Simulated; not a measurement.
What PBE and CCSD(T) cost for Ge2S4

Ge2S4 has 6 atoms, and is taken here as neutral and with spin multiplicity 1. A run at the CCSD(T)/def2-SVP level (136 basis functions) finished in 13 s, on 4 threads of an Arm Neoverse V2, building on an earlier run. Every run below took under a minute.

Neighbour distances: Ge–S 2.26 to 2.48 Å, S–S 2.12 to 2.17 Å. Single points, computed with an electronic-structure code. Settings: no search from other starts; started from an earlier run. Each one ran with 4 threads of an Arm Neoverse V2.

Method     Basis                      Energy (hartree)  Correlation energy (hartree)  HOMO–LUMO gap (eV)  Dipole (D)  Wall time  Notes
BLYP-D4    def2-TZVP (244 functions)  −5747.12548       –                             1.98                –           2.9 s
PBE-D4     def2-TZVP (244 functions)  −5745.69481       –                             2.00                1.67        3.4 s      also forces
r²SCAN-D4  def2-TZVP (244 functions)  −5746.84190       –                             2.29                –           7.5 s
BHLYP-D4   def2-TZVP (244 functions)  −5746.91930       –                             5.90                –           7.5 s
PBE0-D4    def2-TZVP (244 functions)  −5745.90120       –                             3.96                –           8.5 s
B2PLYP     def2-TZVP (244 functions)  −5745.71711       –                             –                   –           9.0 s      38 frozen orbitals
MP2        def2-TZVP (244 functions)  −5742.15063       −1.15109                      –                   –           6.0 s      38 frozen orbitals
CCSD(T)    def2-SVP (136 functions)   −5740.91341       −1.00451                      –                   –           13 s       38 frozen orbitals

No ratio to PBE-D4/def2-TZVP is drawn for the higher levels, since the runs differ in settings.

The CCSD(T)/def2-SVP run was launched with:
    dft run in.yaml --threads 4 --pin off --events-out ev --progress --plain --max-ram 4787MiB

Times are wall-clock times, each measured once on a shared host, where other jobs can slow it. The program was a development build of December 2026, and later builds may differ in speed. Results belong to these settings; their convergence is not shown here.
